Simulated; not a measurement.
# What r²SCAN and HSE06 cost for CsAlF4

The system is a crystal of composition CsAlF4. A run at the HSE06 level (18 atoms, 6×6×2 k mesh) needed 8.5 min, on 6 threads of an Intel Xeon Platinum 8375C (Ice Lake). Every run below took under ten minutes.

Cell: 18 atoms, space group P-62m, edges of 9.467, 9.467 and 3.716 Å, angles of 90°, 90° and 120°, 16.02 Å³ per atom. Single points with forces, stress, DOS, Bader charges, populations and fields on a grid, run with an electronic-structure code. Settings: no spin polarisation. Hardware for each run: 6 threads of an Intel Xeon Platinum 8375C (Ice Lake).
- r²SCAN (plane waves to 500 eV with PAW (an earlier set); 6×6×8 mesh; also bands on a path): 96 s; gap 8.08 eV, pressure 0.0 GPa, largest force 0.004 eV/Å
- HSE06 (plane waves to 420 eV with PAW (an earlier set); 6×6×2 mesh; also bands on a path): 8.5 min; gap 9.34 eV, pressure 1.1 GPa, largest force 0.064 eV/Å
- PBE0 (plane waves to 420 eV with PAW (an earlier set); 6×6×2 mesh): 2.4 min; gap 10.11 eV, pressure 1.0 GPa, largest force 0.067 eV/Å

No ratio to r²SCAN is drawn for HSE06 or PBE0, since the runs differ in settings.

Starting cell: 18 atoms, space group P-62m, edges of 9.500, 9.500 and 3.713 Å, angles of 90°, 90° and 120°, 16.12 Å³ per atom. Relaxation of cell and atoms, computed with an electronic-structure code. Settings: plane waves to 500 eV with PAW (an earlier set); a 6×6×6 k mesh; no spin polarisation. r²SCAN took 2.6 min on 6 threads of an Intel Xeon Platinum 8375C (Ice Lake). Result: relaxed volume 16.02 Å³/atom, gap 8.08 eV.

The HSE06 run was launched with `dft run input.yaml --threads 6 --pin off --max-ram 14336MiB --backend cpu --events-out ev --progress --plain --runs-dir out`.

Each time is the wall time of a single run on a host shared with other jobs, which makes it rough. The times of the program are those of a development build of December 2026. Gaps are read on the k mesh, which can miss the band edges. The 6×6×2 mesh is coarse, and a denser one would cost more. The results hold for the settings shown, and need not be converged.
